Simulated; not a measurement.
# CH5BFNSi: results and run times by method

CH5BFNSi (SMILES FC=NB[SiH3]) has 10 atoms, and is taken here as neutral and with spin multiplicity 1. A run at the CCSD(T)/def2-TZVPP level (236 basis functions) needed 2.1 min, on 4 threads of an Arm Neoverse V1. Every run below took under five minutes.

Neighbour distances include: B–Si 2.02 Å, C–F 1.34 Å, C–N 1.23 Å, B–N 1.36 Å. Single points, computed with an electronic-structure code. Each one ran with 4 threads of an Arm Neoverse V1.

| Method | Basis | Energy (hartree) | Correlation energy (hartree) | HOMO–LUMO gap (eV) | Dipole (D) | Wall time | Notes |
| --- | --- | --- | --- | --- | --- | --- | --- |
| BLYP-D4 | def2-TZVPP (236 functions) | −510.10618 | – | 4.70 | – | 1.9 s |  |
| revPBE-D4 | def2-TZVPP (236 functions) | −510.03749 | – | 4.69 | – | 1.9 s |  |
| B97M-V | def2-TZVPP (236 functions) | −510.03565 | – | 5.15 | – | 9.0 s |  |
| r²SCAN-D4 | def2-TZVPP (236 functions) | −510.00469 | – | 5.13 | 1.68 | 4.4 s | also forces |
| BHLYP-D4 | def2-TZVPP (236 functions) | −510.04472 | – | 8.85 | – | 2.8 s |  |
| HSE06-D4 | def2-TZVPP (236 functions) | −509.76324 | – | 5.96 | – | 2.8 s |  |
| PBE0-D4 | def2-TZVPP (236 functions) | −509.78107 | – | 6.73 | – | 2.7 s |  |
| PBE-QIDH | def2-TZVPP (236 functions) | −509.65338 | – | – | – | 5.0 s | 9 frozen orbitals |
| MP2 | def2-QZVPP (448 functions) | −509.28639 | −0.89041 | – | – | 19 s | 9 frozen orbitals |
| RPA@PBE | def2-TZVPP (236 functions) | −509.68276 | −1.37219 | – | – | 4.0 s | 9 frozen orbitals |
| CCSD(T) | def2-TZVPP (236 functions) | −509.27937 | −0.90202 | – | – | 2.1 min | 9 frozen orbitals |

On like hardware and at like settings, PBE-QIDH/def2-TZVPP took about 2.6 times as long as BLYP-D4/def2-TZVPP, RPA@PBE/def2-TZVPP about 2.1 times and CCSD(T)/def2-TZVPP about 66 times. No ratio to BLYP-D4/def2-TZVPP is drawn for r²SCAN-D4/def2-TZVPP or MP2/def2-QZVPP, since the runs differ in settings.

The CCSD(T)/def2-TZVPP run was launched with `dft run in.yaml --threads 4 --pin off --events-out ev --progress --plain --max-ram 10444MiB`.

Each time is the wall time of a single run on a shared host, where other jobs can slow it. The times of the program are those of a development build of December 2026. Unless noted, its times include a search for a lower state from other starts. Results belong to these settings; their convergence is not shown here.
